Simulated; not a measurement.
# BGe2H4 at 2 levels of theory: results, times and hardware

BGe2H4 has 7 atoms, and is taken here as neutral and with spin multiplicity 2. A run at the r²SCAN-D4/def2-SVP level (98 basis functions) finished in 3.3 s, on 2 threads of an Arm Neoverse V2. Every run below took under ten seconds.

Neighbour distances: Ge–Ge 2.57 Å, B–Ge 2.15 Å, B–H 1.18 Å. No bond of normal length joins BGe2H2, H and H, which come within 1.89 Å. Single points, run with an electronic-structure code. Settings: unrestricted. Each run used 2 threads of an Arm Neoverse V2.

| Method | Basis | Energy (hartree) | Wall time | Notes |
| --- | --- | --- | --- | --- |
| r²SCAN-D4 | def2-SVP (98 functions) | −4180.61982 | 3.3 s | no search from other starts |
| HF | STO-3G (45 functions) | −4130.04876 | 0.42 s |  |

No ratio is drawn from the two times, since the runs differ in settings.

The r²SCAN-D4/def2-SVP run was launched with `dft run input.yaml --threads 2 --pin off --max-ram 4350MiB --events-out events.jsonl --progress --plain --runs-dir runs`.

Times are wall-clock times, each measured once on a shared host, where other jobs can slow it. The program was a development build of December 2026, and later builds may differ in speed. Unless noted, its times include a search for a lower state from other starts. The results hold for the settings shown, and need not be converged.
